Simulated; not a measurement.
C2H4AlI: results and run times by method

C2H4AlI (SMILES [I][Al]1[CH2][CH2]1) has 8 atoms, and is taken here as neutral and with spin multiplicity 3, which need not be its ground state. A run at the r²SCAN-D4/def2-SVP level (92 basis functions) finished in 14 s, on 1 thread of an AMD EPYC (Zen 3).

Neighbour distances: Al–I 2.59 Å, Al–C 2.13 to 2.20 Å, C–C 1.47 Å, C–H 1.08 to 1.09 Å. Single points, computed with an electronic-structure code. Settings: unrestricted. Hardware for each run: 1 thread of an AMD EPYC (Zen 3).

Method     Basis                    Energy (hartree)  Wall time  Notes
r²SCAN-D4  def2-SVP (92 functions)  −618.60928        14 s       no search from other starts; core potential
HF         STO-3G (50 functions)    −7166.78538       3.3 s

No cost ratio is given, since the runs differ in settings.

The r²SCAN-D4/def2-SVP run was launched with:
    dft run input.yaml --threads 1 --pin off --max-ram 2610MiB --events-out events.jsonl --progress --plain --runs-dir runs

Each time is the wall time of a single run on a shared host, where other jobs can slow it. The program was a development build of December 2026, and later builds may differ in speed. Unless noted, its times include a search for a lower state from other starts. Results belong to these settings; their convergence is not shown here.
